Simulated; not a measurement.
# Timings for TiTa7: PBE and r²SCAN

The system is a crystal of composition TiTa7. A run at the r²SCAN level (8 atoms, 8×8×8 k mesh) needed 30 s, on 1 thread of an AMD EPYC 7R43 (Zen 3). Every run below took under a minute.

Cell: 8 atoms, space group Im-3m, edges of 5.736 Å, angles of 109.5°, 18.16 Å³ per atom. Single points with forces and stress, computed with an electronic-structure code. Settings: no spin polarisation. Hardware for each run: 1 thread of an AMD EPYC 7R43 (Zen 3).

| Method | Basis | k mesh | Gap (eV) | Pressure (GPa) | Wall time |
| --- | --- | --- | --- | --- | --- |
| PBE | PAW, 420 eV | 6×6×6 | none | −0.3 | 6.2 s |
| r²SCAN | PAW, 500 eV | 8×8×8 | none | −2.2 | 30 s |

No cost ratio is given, since the runs differ in settings.

The r²SCAN run was launched with `dft run input.yaml --threads 1 --pin off --max-ram 2560MiB --backend cpu --events-out ev --progress --plain --runs-dir out`.

Times are wall-clock times, each measured once on a shared host, where other jobs can slow it. The program was a development build of December 2026, and later builds may differ in speed. The results hold for the settings shown, and need not be converged.
